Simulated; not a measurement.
# BaO2: results and run times by method

BaO2 has 3 atoms, and is taken here as neutral and with spin multiplicity 1. A run at the PBE0-D4/def2-TZVPD level (120 basis functions) needed 0.80 s, on 4 threads of an Arm Neoverse V2. Every run below took under ten seconds.

Neighbour distances: Ba–O 2.18 Å. Single points, run with an electronic-structure code. Settings: def2-TZVPD (120 functions); core potential. Each one ran with 4 threads of an Arm Neoverse V2.

| Method | Energy (hartree) | HOMO–LUMO gap (eV) | Wall time | Notes |
| --- | --- | --- | --- | --- |
| PBE-D4 | −175.80201 | 0.52 | 0.75 s | no search from other starts; started from an earlier run |
| r²SCAN-D4 | −175.85405 | 0.95 | 1.3 s | no search from other starts; started from an earlier run |
| PBE0-D4 | −175.73296 | 3.00 | 0.80 s |  |

No ratio to PBE-D4 is drawn for r²SCAN-D4 or PBE0-D4, because of different settings or a start from an earlier run.

The PBE0-D4 run was launched with `dft run in.yaml --threads 4 --pin off --events-out ev --progress --plain --max-ram 3916MiB`.

Times are wall-clock times, each measured once on a host shared with other jobs, which makes it rough. The times of the program are those of a development build of December 2026. Unless noted, its times include a search for a lower state from other starts. The results hold for the settings shown, and need not be converged.
